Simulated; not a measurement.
# What BLYP and CCSD(T) cost for CH6BNSn

CH6BNSn (SMILES [CH3][SnH]1[BH][NH]1) has 10 atoms, and is taken here as neutral and with spin multiplicity 1. A run at the CCSD(T)/def2-TZVPP level (227 basis functions) finished in 30 s, on 4 threads of an Intel Xeon 6975P-C (Granite Rapids). Every run below took under a minute.

Neighbour distances include: Sn–N 2.17 Å, Sn–C 2.15 Å, B–Sn 2.24 Å, B–N 1.34 Å. Single points, run with an electronic-structure code. Settings: core potential. Each one ran with 4 threads of an Intel Xeon 6975P-C (Granite Rapids).

| Method | Basis | Energy (hartree) | Correlation energy (hartree) | HOMO–LUMO gap (eV) | Dipole (D) | Wall time | Notes |
| --- | --- | --- | --- | --- | --- | --- | --- |
| BLYP-D4 | def2-TZVPP (227 functions) | −335.55687 | – | 3.59 | – | 1.2 s |  |
| revPBE-D4 | def2-TZVPP (227 functions) | −335.68162 | – | 3.66 | – | 1.1 s |  |
| B97M-V | def2-TZVPP (227 functions) | −335.65398 | – | 3.89 | – | 4.0 s |  |
| r²SCAN-D4 | def2-TZVPP (227 functions) | −335.65904 | – | 4.01 | 0.85 | 2.1 s | also forces |
| CAM-B3LYP-D4 | def2-TZVPP (227 functions) | −335.56946 | – | 7.43 | – | 2.1 s |  |
| HSE06-D4 | def2-TZVPP (227 functions) | −335.49924 | – | 4.57 | – | 1.9 s |  |
| PBE0-D4 | def2-TZVPP (227 functions) | −335.50858 | – | 5.32 | – | 1.5 s |  |
| B2PLYP | def2-TZVPP (227 functions) | −335.33112 | – | – | – | 3.0 s | 7 frozen orbitals |
| MP2 | def2-QZVPP (433 functions) | −334.93900 | −1.06668 | – | – | 11 s | 7 frozen orbitals |
| RPA@PBE | def2-TZVPP (227 functions) | −335.10507 | −1.29063 | – | – | 3.2 s | 7 frozen orbitals |
| CCSD(T) | def2-TZVPP (227 functions) | −334.74268 | −0.87816 | – | – | 30 s | 7 frozen orbitals |

On like hardware and at like settings, B2PLYP/def2-TZVPP took about 2.4 times as long as BLYP-D4/def2-TZVPP, RPA@PBE/def2-TZVPP about 2.6 times and CCSD(T)/def2-TZVPP about 24 times. No ratio to BLYP-D4/def2-TZVPP is drawn for r²SCAN-D4/def2-TZVPP or MP2/def2-QZVPP, since the runs differ in settings.

Each time is the wall time of a single run on a host shared with other jobs, which makes it rough. The times of the program are those of a development build of December 2026. Unless noted, its times include a search for a lower state from other starts. The results hold for the settings shown, and need not be converged.
